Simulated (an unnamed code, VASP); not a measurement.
# How long does r²SCAN take for TiO2?

The system is a crystal of composition TiO2. A relaxation of cell and atoms at the r²SCAN level (6 atoms, 6×6×6 k mesh) finished in 4.4 min in the unnamed code, on 1 thread of a virtual AMD Turin (Zen 5).

Starting cell: 6 atoms, space group I-42d, edges of 5.678 Å, angles of 121.5°, 121.5° and 87.4°, 21.07 Å³ per atom. Relaxation of cell and atoms, computed with the unnamed code. Settings: plane waves to 500 eV with PAW; a 6×6×6 k mesh; no spin polarisation. r²SCAN took 4.4 min on 1 thread of a virtual AMD Turin (Zen 5). Result: relaxed volume 24.23 Å³/atom, gap 3.78 eV.

Starting cell: 6 atoms, edges of 5.918, 6.018 and 5.907 Å, angles of 121°, 120.3° and 89.5°, 24.44 Å³ per atom. Relaxation of cell and atoms, computed with VASP 6.6.1. Settings: plane waves to 600 eV with PAW (O, Ti_sv); a 4×4×4 k mesh; no spin polarisation; PBEsol. Result: relaxed volume 24.18 Å³/atom, gap 3.29 eV.

The r²SCAN run was launched with `dft run input.yaml --threads 1 --pin off --max-ram 2560MiB --backend cpu --events-out ev --progress --plain --runs-dir out`.

Times are wall-clock times, each measured once on a shared host, where other jobs can slow it. The times of the unnamed code are those of a development build of December 2026. Gaps are read on the k mesh, which can miss the band edges. Results belong to these settings; their convergence is not shown here.
